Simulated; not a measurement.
The cost of calculations on C4H11Sb

C4H11Sb has 16 atoms, and is taken here as neutral and with spin multiplicity 1. A run at the CCSD(T)/def2-SVP level (137 basis functions) finished in 27 s, on 4 threads of an Arm Neoverse V2, building on an earlier run.

Neighbour distances: C–Sb 2.18 to 2.20 Å, C–C 1.52 Å, C–H 1.10 Å. Single points, computed with an electronic-structure code. Settings: no search from other starts. Each run used 4 threads of an Arm Neoverse V2.

Method     Basis                      Energy (hartree)  Correlation energy (hartree)  HOMO–LUMO gap (eV)  Dipole (D)  Wall time  Notes
PBE-D4     def2-TZVP (240 functions)  −399.12806        –                             4.82                0.60        3.0 s      core potential; started from an earlier run; also forces
B97M-V     def2-TZVP (240 functions)  −399.35308        –                             5.10                –           13 s       core potential; started from an earlier run
r²SCAN-D4  def2-TZVP (240 functions)  −399.34769        –                             5.31                –           5.5 s      core potential; started from an earlier run
HF         STO-3G (58 functions)      −6407.42241       –                             15.15               –           0.30 s
BHLYP-D4   def2-TZVP (240 functions)  −399.19257        –                             8.12                –           3.8 s      core potential; started from an earlier run
HSE06-D4   def2-TZVP (240 functions)  −399.15621        –                             5.79                –           4.0 s      core potential; started from an earlier run
PBE0-D4    def2-TZVP (240 functions)  −399.16922        –                             6.54                –           3.7 s      core potential; started from an earlier run
MP2        def2-TZVP (240 functions)  −398.22847        −1.04849                      –                   –           3.8 s      8 frozen orbitals; core potential; started from an earlier run
CCSD(T)    def2-SVP (137 functions)   −397.80538        −0.80835                      –                   –           27 s       8 frozen orbitals; core potential; started from an earlier run

No ratio to PBE-D4/def2-TZVP is drawn for the higher levels, since the runs differ in settings.

The CCSD(T)/def2-SVP run was launched with:
    dft run in.yaml --threads 4 --pin off --events-out ev --progress --plain --max-ram 4787MiB

Times are wall-clock times, each measured once on a host shared with other jobs, which makes it rough. The times of the program are those of a development build of December 2026. The results hold for the settings shown, and need not be converged.
